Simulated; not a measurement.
Timings for C4H6FN2O: r²SCAN, CCSD(T) and more

C4H6FN2O (SMILES FCOc1c[nH]c[nH+]1) has 14 atoms, and is taken here with a charge of +1 and with spin multiplicity 1. A run at the CCSD(T)/def2-SVP level (142 basis functions) needed 32 s, on 4 threads of an Arm Neoverse V1. Every run below took under a minute.

Neighbour distances include: C–F 1.35 Å, C–O 1.32 to 1.42 Å, C–N 1.33 to 1.39 Å, C–C 1.38 Å. Single points, computed with an electronic-structure code. Each run used 4 threads of an Arm Neoverse V1.

Method   Basis                       Energy (hartree)  Correlation energy (hartree)  Wall time  Notes
MP2      def2-TZVPP (332 functions)  −439.61983        −1.50773                      8.4 s      8 frozen orbitals
CCSD(T)  def2-SVP (142 functions)    −438.89280        −1.29147                      32 s       8 frozen orbitals

No cost ratio is given, since the runs differ in settings.

Another geometry was used too. Neighbour distances include: C–F 1.35 Å, C–O 1.33 to 1.40 Å, C–N 1.32 to 1.37 Å, C–C 1.37 Å. Single point, run with an electronic-structure code. Settings: def2-SVP (142 functions); no search from other starts. r²SCAN-D4 took 1.9 s on 4 threads of an Arm Neoverse V1. Result: energy −439.80512 hartree.

The CCSD(T)/def2-SVP run was launched with:
    dft run input.yaml --threads 4 --pin off --max-ram 7830MiB --events-out events.jsonl --progress --plain --runs-dir runs

Times are wall-clock times, each measured once on a shared host, where other jobs can slow it. The times of the program are those of a development build of December 2026. Unless noted, its times include a search for a lower state from other starts. Results belong to these settings; their convergence is not shown here.
